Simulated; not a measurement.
# Timings for SnSiH4O4Cl4: PBE, CCSD(T) and more

SnSiH4O4Cl4 has 14 atoms, and is taken here as neutral and with spin multiplicity 1. A run at the CCSD(T)/def2-TZVPP level needed 39 s, on one NVIDIA H100 GPU and 4 threads of an AMD EPYC 7R13 (Zen 3). Every run below took under a minute.

Neighbour distances: Sn–Cl 2.34 to 2.35 Å, Sn–O 2.33 Å, Si–O 1.63 to 1.70 Å, O–H 0.96 to 0.97 Å. Single points, run with an electronic-structure code. Settings: def2-TZVPP; core potential. Hardware for each run: one NVIDIA H100 GPU and 4 threads of an AMD EPYC 7R13 (Zen 3).

| Method | Energy (hartree) | Dipole (D) | Wall time | Notes |
| --- | --- | --- | --- | --- |
| LDA | −2638.95565 | 3.51 | 2.0 s | also forces |
| PBE-D4 | −2647.32148 | 3.59 | 2.1 s | also forces |
| B97M-V | −2647.89318 | 3.73 | 4.3 s | also forces |
| r²SCAN-D4 | −2648.33080 | 3.74 | 2.8 s | also forces |
| B3LYP-D4 | −2648.70092 | 3.65 | 3.2 s | also forces |
| PBE0-D4 | −2647.50186 | 3.71 | 3.8 s | also forces |
| ωB97M-V | −2648.30037 | 3.74 | 6.2 s | also forces |
| B2PLYP | −2647.49178 | – | 4.6 s |  |
| MP2 | −2644.84422 | – | 2.3 s |  |
| CCSD(T) | −2644.98711 | – | 39 s |  |

No ratio to PBE-D4 is drawn for the higher levels, because of different settings or a GPU on a shared host.

Each time is the wall time of a single run on a host shared with other jobs, which makes it rough. Other jobs may have used the GPU too. The program was a development build of December 2026, and later builds may differ in speed. Unless noted, its times include a search for a lower state from other starts. Results belong to these settings; their convergence is not shown here.
